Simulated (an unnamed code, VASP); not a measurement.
# What PBE and HSE06 cost for InAl3N4

The system is a crystal of composition InAl3N4. A run at the HSE06 level (8 atoms, 4×2×4 k mesh) needed 37 s in the unnamed code, on 4 threads of an Arm Neoverse V2.

Cell: 8 atoms, space group Pmm2, edges of 3.183, 6.429 and 4.512 Å, angles of 90°, 11.54 Å³ per atom. Single points with forces, stress and bands on a path, run with the unnamed code. Settings: no spin polarisation. Each run used 4 threads of an Arm Neoverse V2.

| Method | Basis | k mesh | Gap (eV) | Pressure (GPa) | Largest force (eV/Å) | Wall time | Notes |
| --- | --- | --- | --- | --- | --- | --- | --- |
| PBE | PAW, 420 eV | 8×4×6 | 1.99 | 4.4 | 0.078 | 6.8 s |  |
| r²SCAN | PAW, 500 eV | 8×4×6 | 2.44 | 0.0 | 0.002 | 10 s | also fields on a grid |
| HSE06 | PAW, 420 eV | 4×2×4 | 3.19 | −1.0 | 0.133 | 37 s |  |
| PBE0 | PAW, 420 eV | 4×2×4 | 3.91 | −1.0 | 0.137 | 37 s |  |

No ratio to PBE is drawn for r²SCAN, HSE06 or PBE0, since the runs differ in settings.

The cell is the same as above. Single points with forces and stress, computed with VASP 6.6.1. Settings: no spin polarisation.

| Method | Basis | k mesh | Gap (eV) | Pressure (GPa) | Largest force (eV/Å) |
| --- | --- | --- | --- | --- | --- |
| PBE | PAW (Al, In_d, N), 600 eV | 8×4×6 | 1.98 | 4.2 | 0.114 |
| r²SCAN | PAW (Al, In_d, N), 660 eV | 6×4×6 | 2.47 | −0.1 | 0.061 |
| PBE0 | PAW (Al, In_d, N), 520 eV | 4×2×4 | 3.94 | −1.1 | 0.113 |

Starting cell: 8 atoms, space group Pmm2, edges of 3.210, 6.478 and 4.548 Å, angles of 90°, 11.82 Å³ per atom. Relaxation of cell and atoms, run with the unnamed code. Settings: plane waves to 500 eV with PAW; an 8×4×6 k mesh; no spin polarisation. r²SCAN took 37 s on 4 threads of an Arm Neoverse V2. Result: relaxed volume 11.54 Å³/atom, gap 2.44 eV.

The HSE06 run was launched with `dft run input.yaml --threads 4 --pin off --max-ram 6451MiB --backend cpu --events-out ev --progress --plain --runs-dir out`.

Times are wall-clock times, each measured once on a host shared with other jobs, which makes it rough. The times of the unnamed code are those of a development build of December 2026. Gaps are read on the k mesh, which can miss the band edges. The results hold for the settings shown, and need not be converged.
